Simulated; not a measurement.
# How long does r²SCAN take for YbIr4?

The system is a crystal of composition YbIr4. A run at the r²SCAN level (5 atoms, 10×10×10 k mesh) finished in 4.4 min, on 1 thread of an AMD EPYC 9R45 (Zen 5). Every run below took under five minutes.

Starting cell: 5 atoms, space group I4/m, edges of 4.932 Å, angles of 99.3°, 99.3° and 132.7°, 16.16 Å³ per atom. Relaxation of cell and atoms, run with an electronic-structure code. Further output: populations. Settings: plane waves to 420 eV with PAW; a 10×10×10 k mesh; spin-polarised. PBE took 2.4 min on 1 thread of an AMD EPYC 9R45 (Zen 5). Result: relaxed volume 16.17 Å³/atom, no gap, net moment 0.49 μB.

Another cell: 5 atoms, space group I4/m, edges of 4.931 Å, angles of 99.3°, 99.3° and 132.6°, 16.17 Å³ per atom. Single point with forces, stress and populations, computed with an electronic-structure code. Settings: plane waves to 500 eV with PAW; a 10×10×10 k mesh; spin-polarised. r²SCAN took 4.4 min on 1 thread of an AMD EPYC 9R45 (Zen 5). Result: no gap, pressure −5.1 GPa, largest force 0.218 eV/Å, net moment 0.77 μB.

The r²SCAN run was launched with `dft run input.yaml --threads 1 --pin off --max-ram 2560MiB --backend cpu --events-out ev --progress --plain --runs-dir out`.

Times are wall-clock times, each measured once on a host shared with other jobs, which makes it rough. The program was a development build of December 2026, and later builds may differ in speed. With spin, its times can include a search for a lower state. Some runs may not have reached the lowest state. Results belong to these settings; their convergence is not shown here.
